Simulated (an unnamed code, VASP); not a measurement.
# CaZrOs at 2 levels of theory: results, times and hardware

The system is a crystal of composition CaZrOs. A relaxation of cell and atoms at the r²SCAN level (6 atoms, 8×8×5 k mesh) finished in the unnamed code, on 2 threads of an Arm Neoverse V2, building on an earlier run.

Starting cell: 6 atoms, space group P4/nmm, edges of 4.304, 4.304 and 7.205 Å, angles of 90°, 22.24 Å³ per atom. Relaxation of cell and atoms, run with the unnamed code. Further output: DOS, Bader charges, populations and fields on a grid. Settings: plane waves to 500 eV with PAW; an 8×8×5 k mesh; no spin polarisation; started from an earlier run. Result: relaxed volume 25.20 Å³/atom, no gap.

The cell is the same as at the start above. Single points with forces, stress and fields on a grid, computed with VASP 6.6.1. Settings: no spin polarisation.

| Method | Basis | k mesh | Gap (eV) | Pressure (GPa) | Largest force (eV/Å) | Wall time | Hardware |
| --- | --- | --- | --- | --- | --- | --- | --- |
| PBE | PAW (Ca_sv, Os, Zr_sv), 600 eV | 4×4×3 | none | 20.6 | 6.081 | 2.7 min | 1 MPI rank, AMD EPYC (Zen 3) |
| r²SCAN | PAW (Ca_sv, Os, Zr_sv), 520 eV | 8×8×5 | none | 19.9 | 6.030 | 5.0 min | 1 MPI rank, Intel Xeon 6975P-C (Granite Rapids) |

No ratio is drawn from the two times, since the runs differ in hardware and settings. The forces show that the atoms are well away from equilibrium. The time of r²SCAN includes a first step with PBE, which took 77 s.

The r²SCAN (unnamed code) run was launched with `dft run input.yaml --threads 2 --pin off --max-ram 3584MiB --backend cpu --events-out ev --progress --plain --runs-dir out`.

Times are wall-clock times, each measured once on a shared host, where other jobs can slow it. The results hold for the settings shown, and need not be converged.
